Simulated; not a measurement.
# How long does CCSD(T) take for CH5FOSSi?

CH5FOSSi (SMILES O[SiH](S)CF) has 10 atoms, and is taken here as neutral and with spin multiplicity 1. A run at the CCSD(T)/def2-TZVPP level (247 basis functions) needed 2.3 min, on 4 threads of an Arm Neoverse V2.

Neighbour distances include: Si–S 2.13 Å, Si–O 1.64 Å, Si–C 1.89 Å, C–F 1.40 Å. Single points, computed with an electronic-structure code. Each one ran with 4 threads of an Arm Neoverse V2.

| Method | Basis | Energy (hartree) | Correlation energy (hartree) | HOMO–LUMO gap (eV) | Dipole (D) | Wall time | Notes |
| --- | --- | --- | --- | --- | --- | --- | --- |
| LDA | def2-TZVPP (247 functions) | −899.97444 | – | 5.57 | – | 1.2 s |  |
| BLYP-D4 | def2-TZVPP (247 functions) | −904.02723 | – | 5.61 | – | 1.9 s |  |
| B97M-V | def2-TZVPP (247 functions) | −903.82438 | – | 6.32 | – | 8.5 s |  |
| r²SCAN-D4 | def2-TZVPP (247 functions) | −903.90673 | – | 6.40 | 0.78 | 4.5 s | also forces |
| HSE06-D4 | def2-TZVPP (247 functions) | −903.55683 | – | 7.11 | – | 3.0 s |  |
| PBE0-D4 | def2-TZVPP (247 functions) | −903.58098 | – | 7.89 | – | 2.9 s |  |
| r²SCANh-D4 | def2-TZVPP (247 functions) | −903.89168 | – | 7.18 | – | 5.0 s |  |
| PBE-QIDH | def2-TZVPP (247 functions) | −903.37821 | – | – | – | 4.9 s | 13 frozen orbitals |
| MP2 | def2-QZVPP (461 functions) | −902.81053 | −1.03955 | – | – | 18 s | 13 frozen orbitals |
| RPA@PBE | def2-TZVPP (247 functions) | −903.22096 | −1.54590 | – | – | 4.0 s | 13 frozen orbitals |
| CCSD(T) | def2-TZVPP (247 functions) | −902.77748 | −1.03684 | – | – | 2.3 min | 13 frozen orbitals |

With matching settings and hardware, PBE-QIDH/def2-TZVPP took about 4.0 times as long as LDA/def2-TZVPP, RPA@PBE/def2-TZVPP about 3.3 times and CCSD(T)/def2-TZVPP about 110 times. No ratio to LDA/def2-TZVPP is drawn for r²SCAN-D4/def2-TZVPP or MP2/def2-QZVPP, since the runs differ in settings.

The CCSD(T)/def2-TZVPP run was launched with `dft run in.yaml --threads 4 --pin off --events-out ev --progress --plain --max-ram 10444MiB`.

Times are wall-clock times, each measured once on a host shared with other jobs, which makes it rough. The times of the program are those of a development build of December 2026. Unless noted, its times include a search for a lower state from other starts. Results belong to these settings; their convergence is not shown here.
